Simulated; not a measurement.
# What PBE and CCSD(T) cost for LiAlSiH4

LiAlSiH4 has 7 atoms, and is taken here as neutral and with spin multiplicity 1. A run at the CCSD(T)/def2-TZVPP level (159 basis functions) finished in 13 s, on 2 threads of an Arm Neoverse V1. Every run below took under a minute.

Neighbour distances include: Al–Si 2.45 Å, Li–Si 2.57 Å, Li–Al 2.55 Å, Si–H 1.59 Å. Single points, computed with an electronic-structure code. Settings: def2-TZVPP (159 functions). Each run used 2 threads of an Arm Neoverse V1.
- PBE-D4: 2.1 s; energy −541.52278 hartree
- r²SCAN-D4: 4.0 s; energy −541.77288 hartree
- B3LYP-D4: 2.8 s; energy −541.89899 hartree
- PBE0-D4: 2.4 s; energy −541.57935 hartree, HOMO–LUMO gap 4.00 eV
- ωB97M-V: 10 s; energy −541.77456 hartree
- CCSD(T) (10 frozen orbitals): 13 s; energy −540.92743 hartree, correlation energy −0.32079 hartree

On like hardware and at like settings, r²SCAN-D4 took about 1.9 times as long as PBE-D4, ωB97M-V about 4.7 times and CCSD(T) about 6.2 times.

The CCSD(T) run was launched with `dft run in.yaml --threads 2 --pin off --events-out ev --progress --plain --max-ram 4352MiB`.

Times are wall-clock times, each measured once on a host shared with other jobs, which makes it rough. The times of the program are those of a development build of December 2026. Unless noted, its times include a search for a lower state from other starts. Results belong to these settings; their convergence is not shown here.
